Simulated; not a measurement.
What HF and r²SCAN cost for CH4Sb

CH4Sb (SMILES [CH][SbH3+]) has 6 atoms, and is taken here with a charge of +1 and with spin multiplicity 3, which need not be its ground state. A run at the r²SCAN-D4/def2-SVP level (60 basis functions) took 1.4 s, on 2 threads of an Arm Neoverse V1.

Neighbour distances: C–Sb 2.03 Å, Sb–H 1.64 to 1.65 Å, C–H 1.08 Å. Single points, computed with an electronic-structure code. Settings: unrestricted. Hardware for each run: 2 threads of an Arm Neoverse V1.

Method     Basis                    Energy (hartree)  Wall time  Notes
r²SCAN-D4  def2-SVP (60 functions)  −280.32036        1.4 s      no search from other starts; core potential
HF         STO-3G (36 functions)    −6290.78965       0.22 s

No ratio is drawn from the two times, since the runs differ in settings.

The r²SCAN-D4/def2-SVP run was launched with:
    dft run input.yaml --threads 2 --pin off --max-ram 4350MiB --events-out events.jsonl --progress --plain --runs-dir runs

Each time is the wall time of a single run on a shared host, where other jobs can slow it. The times of the program are those of a development build of December 2026. Unless noted, its times include a search for a lower state from other starts. Results belong to these settings; their convergence is not shown here.
